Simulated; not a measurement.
# C2H5O at 6 levels of theory: results, times and hardware

C2H5O has 8 atoms, and is taken here with a charge of −1 and with spin multiplicity 1. A run at the CCSD(T)/def2-TZVPPD level (199 basis functions) finished in 47 s, on 2 threads of an Intel Xeon Platinum 8488C (Sapphire Rapids). Every run below took under a minute.

Neighbour distances: C–O 1.23 Å, C–C 1.56 Å, C–H 1.10 to 1.11 Å, H–H 0.76 Å. No bond of normal length joins C2H3O and H2, which come within 2.13 Å. Single points, run with an electronic-structure code. Settings: def2-TZVPPD (199 functions). Each one ran with 2 threads of an Intel Xeon Platinum 8488C (Sapphire Rapids).

| Method | Energy (hartree) | Correlation energy (hartree) | HOMO–LUMO gap (eV) | Wall time | Notes |
| --- | --- | --- | --- | --- | --- |
| PBE-D4 | −154.24952 | – | – | 1.4 s |  |
| r²SCAN-D4 | −154.34120 | – | – | 2.5 s |  |
| B3LYP-D4 | −154.45189 | – | – | 2.2 s |  |
| PBE0-D4 | −154.24834 | – | 3.25 | 2.4 s |  |
| ωB97M-V | −154.36004 | – | – | 6.0 s |  |
| CCSD(T) | −154.12899 | −0.66559 | – | 47 s | 3 frozen orbitals |

At the same numerical settings on the same kind of machine, r²SCAN-D4 took about 1.8 times as long as PBE-D4, ωB97M-V about 4.5 times and CCSD(T) about 34 times. The highest filled level lies above zero in at least one run, where the extra charge is then held only by the finite basis.

The CCSD(T) run was launched with `dft run in.yaml --threads 2 --pin off --events-out ev --progress --plain --max-ram 4352MiB`.

Each time is the wall time of a single run on a shared host, where other jobs can slow it. The times of the program are those of a development build of December 2026. Unless noted, its times include a search for a lower state from other starts. The results hold for the settings shown, and need not be converged.
